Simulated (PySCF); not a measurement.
Timings for C8H10Si: ωB97X-D and PBE0

C8H10Si (SMILES CC#CC#CC=CC[SiH3]) has 19 atoms, and is taken here as neutral and with spin multiplicity 1. An NMR calculation at the PBE0/pcSseg-1 level (210 basis functions) finished in 1.7 min in PySCF, on 1 thread of an Intel Xeon at 2.5 GHz. Every run below took under five minutes.

Neighbour distances: Si–C 1.90 Å, C–C 1.22 to 1.48 Å, Si–H 1.49 to 1.50 Å, C–H 1.10 Å. NMR calculations, run with PySCF 2.14.0 (with in-house routines). Settings: pcSseg-1 (210 functions); density fitting. Each one ran with 1 thread of an Intel Xeon at 2.5 GHz.

Method   Mean C shielding (ppm)  Mean H shielding (ppm)  HOMO–LUMO gap (eV)  Wall time  Notes
PBE0     107.0                   27.70                   4.98                1.7 min    continuum solvent, acetone; also field gradients and a triplet excitation
ωB97X-D  107.9                   28.03                   8.26                1.7 min

No ratio is drawn from the two times, since the runs differ in settings.

Each time is the wall time of a single run on a host shared with other jobs, which makes it rough. Results belong to these settings; their convergence is not shown here.
